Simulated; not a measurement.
# Timings for PNH6O4: PBE and r²SCAN

The system is a periodic cell of composition PNH6O4. A run at the r²SCAN level (24 atoms, 4×4×4 k mesh) took 38 s, on 1 thread of an Arm Neoverse V2.

Cell: 24 atoms, space group I-42d, edges of 6.504 Å, angles of 107°, 107° and 114.5°, 8.77 Å³ per atom. Single points with forces, stress, populations and field gradients, run with an electronic-structure code. Settings: a 4×4×4 k mesh; no spin polarisation. Each run used 1 thread of an Arm Neoverse V2.
- PBE (plane waves to 420 eV with PAW; also fields on a grid): 22 s; gap 5.02 eV, pressure −0.1 GPa, largest force 0.117 eV/Å
- r²SCAN (plane waves to 500 eV with PAW): 38 s; gap 5.53 eV, pressure −4.5 GPa, largest force 0.631 eV/Å

No cost ratio is given, since the runs differ in settings.

The r²SCAN run was launched with `dft run input.yaml --threads 1 --pin off --max-ram 2560MiB --backend cpu --events-out ev --progress --plain --runs-dir out`.

Each time is the wall time of a single run on a host shared with other jobs, which makes it rough. The program was a development build of December 2026, and later builds may differ in speed. Gaps are read on the k mesh, which can miss the band edges. The results hold for the settings shown, and need not be converged.
